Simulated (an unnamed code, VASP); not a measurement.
# Timings for Sc2Cu: r²SCAN

The system is a crystal of composition Sc2Cu. A relaxation of cell and atoms at the r²SCAN level (3 atoms, 6×6×4 k mesh) finished in 66 s in the unnamed code, on 1 thread of an Arm Neoverse V1.

Starting cell: 3 atoms, space group P4/mmm, edges of 3.291, 3.291 and 6.692 Å, angles of 90°, 24.16 Å³ per atom. Relaxation of cell and atoms, run with the unnamed code. Settings: plane waves to 500 eV with PAW; a 6×6×4 k mesh; no spin polarisation. r²SCAN took 66 s on 1 thread of an Arm Neoverse V1. Result: relaxed volume 21.44 Å³/atom, no gap.

Another cell: 3 atoms, space group P4/mmm, edges of 3.620, 3.620 and 3.763 Å, angles of 90°, 16.44 Å³ per atom. Single point with forces and stress, computed with VASP 6.6.1. Settings: plane waves to 520 eV with PAW (Cu, Sc_sv); a 7×7×7 k mesh; no spin polarisation; PBE. Result: no gap, pressure 28.8 GPa.

The r²SCAN run was launched with `dft run input.yaml --threads 1 --pin off --max-ram 2560MiB --backend cpu --events-out ev --progress --plain --runs-dir out`.

Times are wall-clock times, each measured once on a shared host, where other jobs can slow it. The times of the unnamed code are those of a development build of December 2026. Results belong to these settings; their convergence is not shown here.
